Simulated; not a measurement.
# How long does CCSD(T) take for C3H4BFN2?

C3H4BFN2 (SMILES Bn1cc(F)cn1) has 11 atoms, and is taken here as neutral and with spin multiplicity 1. A run at the CCSD(T)/def2-SVP level (118 basis functions) took 17 s, on 2 threads of an Intel Xeon Platinum 8259CL (Cascade Lake).

Neighbour distances include: C–F 1.32 Å, N–N 1.36 Å, C–N 1.31 to 1.38 Å, C–C 1.36 to 1.43 Å. Single points, run with an electronic-structure code. Each one ran with 2 threads of an Intel Xeon Platinum 8259CL (Cascade Lake).
- MP2 (def2-TZVPP, 273 functions; 7 frozen orbitals): 12 s; energy −350.27474 hartree, correlation energy −1.21125 hartree
- CCSD(T) (def2-SVP, 118 functions; 7 frozen orbitals): 17 s; energy −349.70183 hartree, correlation energy −1.04529 hartree

No ratio is drawn from the two times, since the runs differ in settings.

Another geometry was used too. Neighbour distances include: C–F 1.33 Å, N–N 1.35 Å, C–N 1.30 to 1.37 Å, C–C 1.36 to 1.42 Å. Single point, computed with an electronic-structure code. Settings: def2-SVP (118 functions); no search from other starts. r²SCAN-D4 took 2.1 s on 2 threads of an Intel Xeon Platinum 8259CL (Cascade Lake). Result: energy −350.44619 hartree, HOMO–LUMO gap 4.22 eV.

The CCSD(T)/def2-SVP run was launched with `dft run input.yaml --threads 2 --pin off --max-ram 5220MiB --events-out events.jsonl --progress --plain --runs-dir runs`.

Each time is the wall time of a single run on a shared host, where other jobs can slow it. The times of the program are those of a development build of December 2026. Unless noted, its times include a search for a lower state from other starts. Results belong to these settings; their convergence is not shown here.
